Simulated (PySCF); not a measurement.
# How long does PBE0 take for C3H3F6P?

C3H3F6P (SMILES CP(C(F)(F)F)C(F)(F)F) has 13 atoms, and is taken here as neutral and with spin multiplicity 1. A TDDFT calculation at the PBE0/def2-SVPD level (246 basis functions) needed 57 s in PySCF, on 1 thread of an Arm Neoverse V1. Every run below took under a minute.

Neighbour distances: C–P 1.84 to 1.90 Å, C–F 1.33 to 1.34 Å, C–H 1.09 Å. TDDFT calculations with polarisability, run with PySCF 2.14.0 (with in-house routines). Settings: def2-SVPD (246 functions); density fitting. Each one ran with 1 thread of an Arm Neoverse V1.

| Method | Lowest singlet excitation (eV) | HOMO–LUMO gap (eV) | Wall time | Notes |
| --- | --- | --- | --- | --- |
| BHandHLYP | 7.27 | 10.25 | 45 s | 6 singlets and 2 triplets; Tamm–Dancoff |
| PBE0 | 6.94 | 8.10 | 57 s | 6 singlets and 2 triplets |

No ratio is drawn from the two times, since the runs differ in settings.

Times are wall-clock times, each measured once on a shared host, where other jobs can slow it. The results hold for the settings shown, and need not be converged.
